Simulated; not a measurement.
# How long does CCSD(T) take for C7H12O2?

C7H12O2 (SMILES CC(C)(C)C(=O)CC=O) has 21 atoms, and is taken here as neutral and with spin multiplicity 1. A run at the CCSD(T)/def2-TZVPP level (447 basis functions) took 39 s, on one NVIDIA H100 GPU and 4 threads of an AMD EPYC 7R13 (Zen 3). Every run below took under a minute.

Neighbour distances: C–O 1.20 to 1.21 Å, C–C 1.51 to 1.53 Å, C–H 1.09 to 1.11 Å. Single points, computed with an electronic-structure code. Each run used one NVIDIA H100 GPU and 4 threads of an AMD EPYC 7R13 (Zen 3).

| Method | Basis | Energy (hartree) | Correlation energy (hartree) | HOMO–LUMO gap (eV) | Dipole (D) | Wall time | Notes |
| --- | --- | --- | --- | --- | --- | --- | --- |
| LDA | def2-TZVPP (447 functions) | −420.93899 | – | 3.30 | – | 5.5 s |  |
| BLYP-D4 | def2-TZVPP (447 functions) | −424.44847 | – | 3.44 | – | 7.0 s |  |
| B97M-V | def2-TZVPP (447 functions) | −424.54595 | – | 4.15 | – | 4.6 s |  |
| r²SCAN-D4 | def2-TZVPP (447 functions) | −424.34152 | – | 3.89 | 2.59 | 6.5 s | also forces |
| BHLYP-D4 | def2-TZVPP (447 functions) | −424.34479 | – | 8.81 | – | 11 s |  |
| HSE06-D4 | def2-TZVPP (447 functions) | −424.07101 | – | 5.27 | – | 8.0 s |  |
| PBE0-D4 | def2-TZVPP (447 functions) | −424.09562 | – | 6.07 | – | 4.9 s |  |
| PBE-QIDH | def2-TZVPP (447 functions) | −424.02086 | – | – | – | 7.5 s | 9 frozen orbitals |
| MP2 | def2-QZVPP (873 functions) | −423.71913 | −1.75237 | – | – | 18 s | 9 frozen orbitals |
| RPA@PBE | def2-TZVPP (447 functions) | −424.49471 | −2.64585 | – | – | 24 s | 9 frozen orbitals |
| CCSD(T) | def2-TZVPP (447 functions) | −423.72010 | −1.77233 | – | – | 39 s | 9 frozen orbitals |

No ratio to LDA/def2-TZVPP is drawn for the higher levels, because of different settings or a GPU on a shared host.

The CCSD(T)/def2-TZVPP run was launched with `dft run in.yaml --threads 4 --pin off --events-out ev --progress --plain --max-ram 66560MiB --backend cuda --devices 0, --max-vram 37GiB`.

Times are wall-clock times, each measured once on a shared host, where other jobs can slow it. Other jobs may have used the GPU too. The times of the program are those of a development build of December 2026. Unless noted, its times include a search for a lower state from other starts. The results hold for the settings shown, and need not be converged.
